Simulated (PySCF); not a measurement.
# What HSE06 and B3LYP cost for C2H8Cl2GeSSi

C2H8Cl2GeSSi (SMILES C[Si](C)(Cl)[S][GeH2][Cl]) has 15 atoms, and is taken here as neutral and with spin multiplicity 1. An NMR calculation at the B3LYP/pcSseg-1 level (211 basis functions) needed 29 s in PySCF, on 1 thread of an AMD EPYC 9B45 (Zen 5). Every run below took under a minute.

Neighbour distances include: Ge–Cl 2.11 Å, Ge–S 2.21 Å, Si–Cl 2.04 Å, Si–S 2.19 Å. NMR calculation with field gradients, computed with PySCF 2.14.0 (with in-house routines). Settings: pcSseg-1 (211 functions); density fitting; continuum solvent, methanol. B3LYP took 29 s on 1 thread of an AMD EPYC 9B45 (Zen 5). Result: mean C shielding 171.4 ppm, mean H shielding 29.66 ppm, HOMO–LUMO gap 6.68 eV.

The geometry is the same as above. Single point, computed with PySCF 2.14.0 (with in-house routines). Settings: def2-SVP (172 functions); density fitting; continuum solvent, tetrahydrofuran. HSE06 took 10 s on 1 thread of an AMD EPYC 9B45 (Zen 5). Result: energy −3764.61838 hartree, HOMO–LUMO gap 6.54 eV, dipole 2.22 D.

Times are wall-clock times, each measured once on a host shared with other jobs, which makes it rough. The results hold for the settings shown, and need not be converged.
